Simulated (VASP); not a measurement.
# The cost of calculations on Sr

The system is a crystal of composition Sr. A run at the r²SCAN level (2 atoms, 12×12×12 k mesh) needed 17 min in VASP, with 1 MPI rank on an Intel Xeon Platinum 8488C (Sapphire Rapids).

Cell: 2 atoms, space group I4_1/amd, edges of 5.618 Å, angles of 97.4°, 97.4° and 137.8°, 55.52 Å³ per atom. Single points with forces and stress, run with VASP 6.6.1. Settings: no spin polarisation.

| Method | Basis | k mesh | Gap (eV) | Pressure (GPa) | Wall time | Hardware | Notes |
| --- | --- | --- | --- | --- | --- | --- | --- |
| PBE | PAW (Sr_sv), 500 eV | 4×4×4 | none | 0.3 | 28 s | 1 MPI rank, Intel Xeon Platinum 8375C (Ice Lake) |  |
| PBEsol | PAW (Sr_sv), 500 eV | 14×14×14 | none | −0.5 | 4.1 min | 1 MPI rank, Intel Xeon (Emerald Rapids) | also fields on a grid |
| r²SCAN | PAW (Sr_sv), 520 eV | 12×12×12 | none | 0.0 | 17 min | 1 MPI rank, Intel Xeon Platinum 8488C (Sapphire Rapids) | also field gradients |

No ratio to PBE is drawn for r²SCAN, since the runs differ in hardware and settings. The time of r²SCAN includes a first step with PBE, which took 3.5 min.

Each step of the r²SCAN run was launched with `mpirun -np 1 vasp_std > vasp.out`.

Each time is the wall time of a single run on a shared host, where other jobs can slow it. The results hold for the settings shown, and need not be converged.
